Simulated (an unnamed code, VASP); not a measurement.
What r²SCAN cost for PbGeBr6

The system is a crystal of composition PbGeBr6. A relaxation of cell and atoms at the r²SCAN+rVV10 level (8 atoms, 4×4×4 k mesh) took 1.7 min in the unnamed code, on 4 threads of an Arm Neoverse V1.

Starting cell: 8 atoms, space group R-3, edges of 7.048 Å, angles of 108.7°, 34.56 Å³ per atom. Relaxation of cell and atoms, run with the unnamed code. Settings: plane waves to 500 eV with PAW; a 4×4×4 k mesh; no spin polarisation. r²SCAN+rVV10 took 1.7 min on 4 threads of an Arm Neoverse V1. Result: relaxed volume 31.59 Å³/atom, gap 1.40 eV.

The cell is the same as at the start above. Single point with forces and stress, computed with VASP 6.6.1. Settings: plane waves to 500 eV with PAW (Br, Ge_d, Pb_d); a 4×4×4 k mesh; no spin polarisation; PBEsol. Result: gap 0.85 eV, pressure 0.0 GPa, largest force 0.012 eV/Å.

The r²SCAN+rVV10 run was launched with:
    dft run input.yaml --threads 4 --pin off --max-ram 4608MiB --backend cpu --events-out ev --progress --plain --runs-dir out

Times are wall-clock times, each measured once on a shared host, where other jobs can slow it. The times of the unnamed code are those of a development build of December 2026. Gaps are read on the k mesh, which can miss the band edges. Results belong to these settings; their convergence is not shown here.
